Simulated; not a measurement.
# How long does CCSD(T) take for C3H10NO?

C3H10NO (SMILES COC(C)[NH3+]) has 15 atoms, and is taken here with a charge of +1 and with spin multiplicity 1. A run at the CCSD(T)/def2-SVP level (120 basis functions) finished in 37 s, on 2 threads of an AMD EPYC (Zen 3).

Neighbour distances include: C–O 1.38 to 1.43 Å, C–N 1.53 Å, C–C 1.51 Å, N–H 1.03 Å. Single points, computed with an electronic-structure code. Each run used 2 threads of an AMD EPYC (Zen 3).
- PBE0 (def2-SVPD, 183 functions; also forces): 17 s; energy −249.60541 hartree, HOMO–LUMO gap 8.01 eV
- MP2 (def2-TZVPP, 295 functions; 5 frozen orbitals): 25 s; energy −249.58099 hartree, correlation energy −0.97201 hartree
- CCSD(T) (def2-SVP, 120 functions; 5 frozen orbitals): 37 s; energy −249.19198 hartree, correlation energy −0.86827 hartree

No ratio to PBE0/def2-SVPD is drawn for MP2/def2-TZVPP or CCSD(T)/def2-SVP, since the runs differ in settings.

Another geometry was used too. Neighbour distances include: C–O 1.39 to 1.42 Å, C–N 1.52 Å, C–C 1.52 Å, N–H 1.03 Å. Single point, computed with an electronic-structure code. Settings: def2-SVP (120 functions); no search from other starts. r²SCAN-D4 took 6.6 s on 2 threads of an AMD EPYC (Zen 3). Result: energy −249.72757 hartree.

The CCSD(T)/def2-SVP run was launched with `dft run input.yaml --threads 2 --pin off --max-ram 4350MiB --events-out events.jsonl --progress --plain --runs-dir runs`.

Each time is the wall time of a single run on a shared host, where other jobs can slow it. The program was a development build of December 2026, and later builds may differ in speed. Unless noted, its times include a search for a lower state from other starts. Results belong to these settings; their convergence is not shown here.
